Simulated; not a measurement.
# What HF and r²SCAN cost for CH3ClSiSn

CH3ClSiSn (SMILES C=[Si](Cl)[SnH]) has 7 atoms, and is taken here as neutral and with spin multiplicity 1. A run at the r²SCAN-D4/def2-SVP level (91 basis functions) needed 3.6 s, on 1 thread of an Arm Neoverse V1. Every run below took under ten seconds.

Neighbour distances include: Sn–Si 2.56 Å, Si–Cl 2.04 Å, Si–C 1.78 Å, Sn–H 1.81 Å. Single points, run with an electronic-structure code. Hardware for each run: 1 thread of an Arm Neoverse V1.
- r²SCAN-D4 (def2-SVP, 91 functions; no search from other starts; core potential): 3.6 s; energy −1003.62052 hartree
- HF (STO-3G, 53 functions): 0.79 s; energy −6742.55825 hartree

No cost ratio is given, since the runs differ in settings.

The r²SCAN-D4/def2-SVP run was launched with `dft run input.yaml --threads 1 --pin off --max-ram 2610MiB --events-out events.jsonl --progress --plain --runs-dir runs`.

Times are wall-clock times, each measured once on a shared host, where other jobs can slow it. The program was a development build of December 2026, and later builds may differ in speed. Unless noted, its times include a search for a lower state from other starts. Results belong to these settings; their convergence is not shown here.
